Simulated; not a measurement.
# AlGeSiH5 at 2 levels of theory: results, times and hardware

AlGeSiH5 (SMILES [AlH2-]1[SiH2][GeH+]1) has 8 atoms, and is taken here as neutral and with spin multiplicity 1. A run at the r²SCAN-D4/def2-SVP level (93 basis functions) took 1.6 s, on 2 threads of an Intel Xeon Platinum 8259CL (Cascade Lake).

Neighbour distances include: Ge–Si 2.33 Å, Al–Ge 2.48 Å, Al–Si 2.61 Å, Ge–H 1.63 Å. Single points, computed with an electronic-structure code. Each one ran with 2 threads of an Intel Xeon Platinum 8259CL (Cascade Lake).
- r²SCAN-D4 (def2-SVP, 93 functions; no search from other starts): 1.6 s; energy −2611.36727 hartree, HOMO–LUMO gap 1.90 eV
- HF (STO-3G, 41 functions): 0.28 s; energy −2579.15425 hartree

No cost ratio is given, since the runs differ in settings.

The r²SCAN-D4/def2-SVP run was launched with `dft run input.yaml --threads 2 --pin off --max-ram 4350MiB --events-out events.jsonl --progress --plain --runs-dir runs`.

Times are wall-clock times, each measured once on a host shared with other jobs, which makes it rough. The program was a development build of December 2026, and later builds may differ in speed. Unless noted, its times include a search for a lower state from other starts. Results belong to these settings; their convergence is not shown here.
